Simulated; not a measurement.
# BSiF2: results and run times by method

BSiF2 has 4 atoms, and is taken here with a charge of +1 and with spin multiplicity 1. A run at the CCSD(T)/def2-TZVPP level (135 basis functions) took 10 s, on 1 thread of an Intel Xeon 6975P-C (Granite Rapids). Every run below took under a minute.

Neighbour distances: B–Si 2.14 Å, B–F 1.30 Å. Single points, run with an electronic-structure code. Each run used 1 thread of an Intel Xeon 6975P-C (Granite Rapids).
- PBE0 (def2-TZVPD, 160 functions; also forces): 2.4 s; energy −513.49835 hartree, HOMO–LUMO gap 3.50 eV
- CCSD(T) (def2-TZVPP, 135 functions; 8 frozen orbitals): 10 s; energy −513.04173 hartree, correlation energy −0.68524 hartree

No cost ratio is given, since the runs differ in settings.

Another geometry was used too. Neighbour distances: B–Si 2.16 Å, B–F 1.29 Å. Single point, run with an electronic-structure code. Settings: def2-SVP (60 functions); no search from other starts. r²SCAN-D4 took 0.58 s on 1 thread of an Intel Xeon 6975P-C (Granite Rapids). Result: energy −513.33562 hartree, HOMO–LUMO gap 1.74 eV.

The CCSD(T)/def2-TZVPP run was launched with `dft run input.yaml --threads 1 --pin off --max-ram 2610MiB --events-out events.jsonl --progress --plain --runs-dir runs`.

Each time is the wall time of a single run on a host shared with other jobs, which makes it rough. The times of the program are those of a development build of December 2026. Unless noted, its times include a search for a lower state from other starts. The results hold for the settings shown, and need not be converged.
